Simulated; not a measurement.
# Timings for BSiH7O2: PBE0 and B3LYP

BSiH7O2 has 11 atoms, and is taken here as neutral and with spin multiplicity 1. A geometry optimisation at the B3LYP-D4/6-31G* level (78 basis functions) finished in 23 s, on 2 threads of an Arm Neoverse V2. Every run below took under five minutes.

Neighbour distances at the start include: B–Si 1.98 Å, B–O 1.36 Å, Si–H 1.50 Å, O–H 0.97 to 0.99 Å. No bond of normal length joins BSiH5O and H2O, which come within 2.19 Å. Geometry optimisation, computed with an electronic-structure code. Settings: 6-31G* (78 functions). B3LYP-D4 took 23 s on 2 threads of an Arm Neoverse V2. Result: energy −469.02521 hartree, dipole 2.20 D.

Neighbour distances at the start include: B–Si 1.98 Å, B–O 1.35 Å, Si–H 1.49 to 1.50 Å, O–H 0.97 to 0.98 Å. No bond of normal length joins BSiH5O and H2O, which come within 2.05 Å. Geometry optimisation, run with an electronic-structure code. Settings: 6-31G* (78 functions). PBE0-D4 took 60 s on 1 thread of an Arm Neoverse V1. Result: energy −468.66646 hartree, dipole 2.71 D.

The B3LYP-D4 run was launched with `dft run input.yaml --threads 2 --pin off --max-ram 3072MiB --backend cpu --events-out ev --progress --plain --runs-dir out`.

Times are wall-clock times, each measured once on a host shared with other jobs, which makes it rough. The program was a development build of December 2026, and later builds may differ in speed. Unless noted, its times include a search for a lower state from other starts. The results hold for the settings shown, and need not be converged.
